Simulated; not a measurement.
# The cost of calculations on Ge2SiH6

Ge2SiH6 has 9 atoms, and is taken here with a charge of −1 and with spin multiplicity 2. A run at the B3LYP/aug-cc-pVDZ level (153 basis functions) finished in 30 s, on 4 threads of an Intel Xeon at 2.8 GHz. Every run below took under a minute.

Neighbour distances: Ge–Ge 2.44 Å, Ge–Si 2.38 Å, Ge–H 1.53 Å, Si–H 1.48 Å. Single points, computed with an electronic-structure code. Settings: unrestricted. Each run used 4 threads of an Intel Xeon at 2.8 GHz.
- PBEsol-D3(BJ) (STO-3G, 51 functions): 1.8 s; energy −4391.03598 hartree
- B3LYP (aug-cc-pVDZ, 153 functions; density fitting; also forces): 30 s; energy −4447.09942 hartree

No cost ratio is given, since the runs differ in settings.

The B3LYP/aug-cc-pVDZ run was launched with `dft run in.yaml --threads 4 --pin off --events-out ev --progress --plain --max-ram 10444MiB`.

Times are wall-clock times, each measured once on a host shared with other jobs, which makes it rough. The times of the program are those of a development build of December 2026. Unless noted, its times include a search for a lower state from other starts. Results belong to these settings; their convergence is not shown here.
